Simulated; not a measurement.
# C2H2AlO: results and run times by method

C2H2AlO has 6 atoms, and is taken here with a charge of +1 and with spin multiplicity 1. A run at the CCSD(T)/def2-TZVPP level (163 basis functions) finished in 27 s, on 2 threads of an Arm Neoverse V1.

Neighbour distances include: Al–C 1.81 Å, C–O 1.28 to 1.70 Å, C–C 1.32 Å, Al–H 1.55 Å. Single points, computed with an electronic-structure code. Settings: def2-TZVPP (163 functions). Each one ran with 2 threads of an Arm Neoverse V1.

| Method | Energy (hartree) | Correlation energy (hartree) | HOMO–LUMO gap (eV) | Wall time | Notes |
| --- | --- | --- | --- | --- | --- |
| PBE-D4 | −394.39847 | – | – | 1.7 s |  |
| r²SCAN-D4 | −394.59087 | – | – | 3.4 s |  |
| B3LYP-D4 | −394.72730 | – | – | 2.4 s |  |
| PBE0-D4 | −394.40931 | – | 3.92 | 2.3 s |  |
| ωB97M-V | −394.63267 | – | – | 8.0 s |  |
| CCSD(T) | −393.96058 | −0.63778 | – | 27 s | 8 frozen orbitals |

At the same numerical settings on the same kind of machine, r²SCAN-D4 took about 2.0 times as long as PBE-D4, ωB97M-V about 4.7 times and CCSD(T) about 16 times.

The CCSD(T) run was launched with `dft run in.yaml --threads 2 --pin off --events-out ev --progress --plain --max-ram 4352MiB`.

Times are wall-clock times, each measured once on a shared host, where other jobs can slow it. The program was a development build of December 2026, and later builds may differ in speed. Unless noted, its times include a search for a lower state from other starts. The results hold for the settings shown, and need not be converged.
